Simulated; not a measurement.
# What PBEsol and HSE06 cost for Cd16Ge15P32

The system is a supercell of composition Cd16Ge15P32 with a charge of −4 per cell. A run at the HSE06 level (63 atoms, 1×1×1 shifted k mesh) finished in 28 s, on one NVIDIA GB200 GPU and 8 threads of an Arm Neoverse V2. Every run below took under a minute.

Cell: 63 atoms, edges of 11.427, 11.427 and 10.838 Å, angles of 90°, 22.46 Å³ per atom. Single point with forces, populations and analysis of states, computed with an electronic-structure code. Settings: plane waves to 420 eV with PAW; a 1×1×1 shifted k mesh; no spin polarisation; symmetry off. HSE06 took 28 s on one NVIDIA GB200 GPU and 8 threads of an Arm Neoverse V2. Result: gap 1.86 eV, largest force 0.422 eV/Å.

Starting cell: 63 atoms, edges of 11.427, 11.427 and 10.838 Å, angles of 90°, 22.46 Å³ per atom. Its atoms' positions may differ from those above. Relaxation of the atoms, run with an electronic-structure code. Further output: populations. Settings: plane waves to 420 eV with PAW; a 1×1×1 shifted k mesh; no spin polarisation; symmetry off. PBEsol took 4.6 s on one NVIDIA GB200 GPU and 8 threads of an Arm Neoverse V2. Result: gap 1.12 eV.

The HSE06 run was launched with `dft run in.yaml --threads 8 --pin off --max-ram 118750MiB --runs-dir r --events-out ev --progress --plain --backend cuda --devices 0, --max-vram 170GiB`.

Times are wall-clock times, each measured once on a shared host, where other jobs can slow it. Other jobs may have used the GPU too. The times of the program are those of a development build of December 2026. Gaps lie between the cell's highest filled and lowest empty level on the k mesh. The results hold for the settings shown, and need not be converged.
